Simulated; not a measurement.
# What PBE and r²SCAN cost for Zr5TiN6

The system is a crystal of composition Zr5TiN6. A run at the r²SCAN level (12 atoms, 12×12×4 k mesh) took 4.9 min, on 1 thread of an Arm Neoverse V2.

Cell: 12 atoms, space group P4/mmm, edges of 3.219, 3.219 and 13.629 Å, angles of 90°, 11.77 Å³ per atom. Single points with forces and stress, computed with an electronic-structure code. Settings: no spin polarisation.
- PBE (plane waves to 420 eV with PAW; 6×6×2 mesh): 1.8 s on 4 threads of an Intel Xeon 6975P-C (Granite Rapids); no gap, pressure 0.1 GPa, largest force 0.108 eV/Å
- r²SCAN (plane waves to 500 eV with PAW; 12×12×4 mesh; also bands on a path, DOS, populations and fields on a grid): 4.9 min on 1 thread of an Arm Neoverse V2; no gap, pressure −1.6 GPa, largest force 0.090 eV/Å

No ratio is drawn from the two times, since the runs differ in hardware and settings.

The r²SCAN run was launched with `dft run input.yaml --threads 1 --pin off --max-ram 2560MiB --backend cpu --events-out ev --progress --plain --runs-dir out`.

Times are wall-clock times, each measured once on a shared host, where other jobs can slow it. The times of the program are those of a development build of December 2026. Results belong to these settings; their convergence is not shown here.
